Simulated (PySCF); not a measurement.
# How long does PBE0 take for C5H5ClF2?

C5H5ClF2 (SMILES C=C1C(F)C1C(F)Cl) has 13 atoms, and is taken here as neutral and with spin multiplicity 1. A TDDFT calculation at the PBE0 level (245 basis functions) needed 50 s in PySCF, on 1 thread of an Arm Neoverse V2.

Neighbour distances: C–Cl 1.79 Å, C–F 1.36 Å, C–C 1.31 to 1.52 Å, C–H 1.08 to 1.10 Å. TDDFT calculations with polarisability, computed with PySCF 2.14.0 (with in-house routines). Settings: density fitting. Hardware for each run: 1 thread of an Arm Neoverse V2.
- BLYP (MINI, 49 functions; 1 singlet and 5 triplets): 5.9 s; lowest singlet excitation 4.21 eV, HOMO–LUMO gap 4.15 eV
- PBE0 (Sadlej pVTZ, 245 functions; 3 singlets and 5 triplets; also fields on a grid): 50 s; lowest singlet excitation 5.90 eV, HOMO–LUMO gap 7.28 eV

No ratio is drawn from the two times, since the runs differ in settings.

Times are wall-clock times, each measured once on a shared host, where other jobs can slow it. The results hold for the settings shown, and need not be converged.
